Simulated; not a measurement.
# C6H9NSi: results and run times by method

C6H9NSi (SMILES C=Cc1c[nH]c([SiH3])c1) has 17 atoms, and is taken here as neutral and with spin multiplicity 1. A run at the r²SCAN-D4/def2-SVP level (161 basis functions) finished in 4.5 s, on 2 threads of an Arm Neoverse V2. Every run below took under ten seconds.

Neighbour distances include: Si–C 1.87 Å, C–N 1.35 to 1.37 Å, C–C 1.33 to 1.45 Å, Si–H 1.46 to 1.47 Å. Single points, run with an electronic-structure code. Hardware for each run: 2 threads of an Arm Neoverse V2.
- r²SCAN-D4 (def2-SVP, 161 functions; no search from other starts): 4.5 s; energy −577.77151 hartree, HOMO–LUMO gap 4.40 eV
- HF (STO-3G, 53 functions): 0.34 s; energy −568.95611 hartree

No cost ratio is given, since the runs differ in settings.

The r²SCAN-D4/def2-SVP run was launched with `dft run input.yaml --threads 2 --pin off --max-ram 5220MiB --events-out events.jsonl --progress --plain --runs-dir runs`.

Each time is the wall time of a single run on a host shared with other jobs, which makes it rough. The program was a development build of December 2026, and later builds may differ in speed. Unless noted, its times include a search for a lower state from other starts. Results belong to these settings; their convergence is not shown here.
